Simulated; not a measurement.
# C2H3Cl2Ga at 2 levels of theory: results, times and hardware

C2H3Cl2Ga has 8 atoms, and is taken here as neutral and with spin multiplicity 1. A run at the CCSD(T)/def2-SVP level (111 basis functions) finished in 13 s, on 2 threads of an Arm Neoverse V1. Every run below took under a minute.

Neighbour distances include: Ga–Cl 2.16 Å, Ga–C 1.96 Å, C–Cl 1.75 Å, C–C 1.33 Å. Single points, run with an electronic-structure code. Each one ran with 2 threads of an Arm Neoverse V1.
- MP2 (def2-TZVPP, 236 functions; 21 frozen orbitals): 7.8 s; energy −2920.73607 hartree, correlation energy −0.91966 hartree
- CCSD(T) (def2-SVP, 111 functions; 21 frozen orbitals): 13 s; energy −2919.96414 hartree, correlation energy −0.79818 hartree

No cost ratio is given, since the runs differ in settings.

The CCSD(T)/def2-SVP run was launched with `dft run input.yaml --threads 2 --pin off --max-ram 5220MiB --events-out events.jsonl --progress --plain --runs-dir runs`.

Each time is the wall time of a single run on a host shared with other jobs, which makes it rough. The times of the program are those of a development build of December 2026. Unless noted, its times include a search for a lower state from other starts. The results hold for the settings shown, and need not be converged.
